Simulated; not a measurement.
# Timings for C2H5Si2: PBE, CCSD(T) and more

C2H5Si2 has 9 atoms, and is taken here with a charge of +1 and with spin multiplicity 1. A run at the CCSD(T)/def2-TZVPP level (216 basis functions) finished in 82 s, on 2 threads of an Arm Neoverse V1.

Neighbour distances include: Si–Si 2.27 Å, Si–C 1.69 to 2.13 Å, C–C 1.37 Å, Si–H 1.47 Å. No bond of normal length joins C2H3Si2 and H2, which come within 2.78 Å. Single points, run with an electronic-structure code. Settings: def2-TZVPP (216 functions). Each run used 2 threads of an Arm Neoverse V1.
- PBE-D4: 3.1 s; energy −657.44293 hartree
- r²SCAN-D4: 7.0 s; energy −657.73196 hartree
- B3LYP-D4: 3.9 s; energy −657.88801 hartree
- PBE0-D4: 4.4 s; energy −657.49492 hartree, HOMO–LUMO gap 5.28 eV
- ωB97M-V: 14 s; energy −657.75086 hartree
- CCSD(T) (12 frozen orbitals): 82 s; energy −656.76149 hartree, correlation energy −0.62069 hartree

On like hardware and at like settings, r²SCAN-D4 took about 2.3 times as long as PBE-D4, ωB97M-V about 4.5 times and CCSD(T) about 26 times.

The CCSD(T) run was launched with `dft run in.yaml --threads 2 --pin off --events-out ev --progress --plain --max-ram 4352MiB`.

Each time is the wall time of a single run on a shared host, where other jobs can slow it. The times of the program are those of a development build of December 2026. Unless noted, its times include a search for a lower state from other starts. The results hold for the settings shown, and need not be converged.
